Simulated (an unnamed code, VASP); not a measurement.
# CuSi16: results and run times by method

The system is a supercell of composition CuSi16. A relaxation of the atoms at the r²SCAN level (17 atoms, 2×2×2 k mesh) finished in 68 s in the unnamed code, on 4 threads of an Arm Neoverse V1.

Starting cell: 17 atoms, edges of 7.679 Å, angles of 60°, 18.84 Å³ per atom. Relaxation of the atoms, run with the unnamed code. Settings: plane waves to 500 eV with PAW (an earlier set); a 2×2×2 k mesh; spin-polarised. r²SCAN took 68 s on 4 threads of an Arm Neoverse V1. Result: no gap.

Starting cell: 17 atoms, edges of 7.679 Å, angles of 60°, 18.84 Å³ per atom. Its atoms' positions may differ from those above. Relaxation of the atoms, computed with VASP 6.6.1. Further output: populations. Settings: plane waves to 520 eV with PAW (Cu, Si); a 2×2×2 k mesh; spin-polarised; PBE-D3(BJ). Result: no gap.

The r²SCAN run was launched with `dft run input.yaml --threads 4 --pin off --max-ram 10240MiB --backend cpu --events-out ev --progress --plain --runs-dir out`.

Times are wall-clock times, each measured once on a shared host, where other jobs can slow it. The times of the unnamed code are those of a development build of December 2026. The 2×2×2 mesh is coarse, and a denser one would cost more. Some runs may not have reached the lowest state. Results belong to these settings; their convergence is not shown here.
